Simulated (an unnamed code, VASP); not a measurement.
# The cost of calculations on Zn2GeSb2

The system is a crystal of composition Zn2GeSb2. A relaxation of cell and atoms at the r²SCAN+rVV10 level (5 atoms, 6×6×4 k mesh) finished in 68 min in VASP, with 1 MPI rank on an Intel Xeon.

Starting cell: 5 atoms, space group P-3m1, edges of 4.284, 4.284 and 7.064 Å, angles of 90°, 90° and 120°, 22.45 Å³ per atom. Relaxation of cell and atoms, computed with VASP 6.6.1. Settings: plane waves to 550 eV with PAW (Ge_d, Sb, Zn); a 6×6×4 k mesh; no spin polarisation. r²SCAN+rVV10 took 68 min with 1 MPI rank on an Intel Xeon. Result: relaxed volume 22.78 Å³/atom, no gap.

The time of r²SCAN+rVV10 includes a first relaxation with PBE, which took 5.7 min.

Starting cell: 5 atoms, space group P-3m1, edges of 4.270, 4.270 and 7.078 Å, angles of 90°, 90° and 120°, 22.35 Å³ per atom. Relaxation of cell and atoms, run with the unnamed code. Further output: fields on a grid. Settings: plane waves to 420 eV with PAW; a 6×6×4 k mesh; no spin polarisation; PBEsol. Result: relaxed volume 22.45 Å³/atom, no gap.

Each step of the r²SCAN+rVV10 run was launched with `mpirun -np 1 vasp_std > vasp.out`.

Times are wall-clock times, each measured once on a host shared with other jobs, which makes it rough. The results hold for the settings shown, and need not be converged.
